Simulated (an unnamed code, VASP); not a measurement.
# The cost of calculations on HfSi2N4

The system is a crystal of composition HfSi2N4. A relaxation of cell and atoms at the r²SCAN+rVV10 level (7 atoms, 8×8×8 k mesh) took 64 s in the unnamed code, on 4 threads of an Arm Neoverse V1.

Starting cell: 7 atoms, space group I-42m, edges of 5.707 Å, angles of 137.8°, 137.8° and 61.2°, 11.83 Å³ per atom. Relaxation of cell and atoms, run with the unnamed code. Settings: plane waves to 500 eV with PAW; an 8×8×8 k mesh; no spin polarisation. r²SCAN+rVV10 took 64 s on 4 threads of an Arm Neoverse V1. Result: relaxed volume 11.78 Å³/atom, gap 2.01 eV.

The cell is the same as at the start above. Single point with forces and stress, run with VASP 6.6.1. Settings: plane waves to 600 eV with PAW (Hf_pv, N, Si); a 6×6×6 k mesh; no spin polarisation; PBEsol. Result: gap 1.54 eV, pressure −0.4 GPa, largest force 0.069 eV/Å.

The r²SCAN+rVV10 run was launched with `dft run input.yaml --threads 4 --pin off --max-ram 4608MiB --backend cpu --events-out ev --progress --plain --runs-dir out`.

Times are wall-clock times, each measured once on a host shared with other jobs, which makes it rough. The times of the unnamed code are those of a development build of December 2026. Gaps are read on the k mesh, which can miss the band edges. The results hold for the settings shown, and need not be converged.
